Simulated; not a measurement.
The cost of calculations on VIn2GaF6

The system is a crystal of composition VIn2GaF6. A run at the r²SCAN level (10 atoms, 8×8×8 k mesh) took 3.5 min, on 1 thread of an AMD EPYC 9R45 (Zen 5).

Cell: 10 atoms, space group Fm-3m, edges of 6.307 Å, angles of 60°, 17.74 Å³ per atom. Single points with forces, stress and populations, run with an electronic-structure code. Settings: spin-polarised. Hardware for each run: 1 thread of an AMD EPYC 9R45 (Zen 5).

Method  Basis        k mesh  Gap (eV)  Pressure (GPa)  Largest force (eV/Å)  Net moment (μB)  Wall time  Notes
PBE     PAW, 420 eV  4×4×4   none      0.0             0.000                 2.00             8.3 s
r²SCAN  PAW, 500 eV  8×8×8   none      −2.4            0.188                 2.00             3.5 min    also bands on a path, DOS, Bader charges and fields on a grid

No cost ratio is given, since the runs differ in settings.

The r²SCAN run was launched with:
    dft run input.yaml --threads 1 --pin off --max-ram 2560MiB --backend cpu --events-out ev --progress --plain --runs-dir out

Each time is the wall time of a single run on a shared host, where other jobs can slow it. The times of the program are those of a development build of December 2026. With spin, its times can include a search for a lower state. Some runs may not have reached the lowest state. Results belong to these settings; their convergence is not shown here.
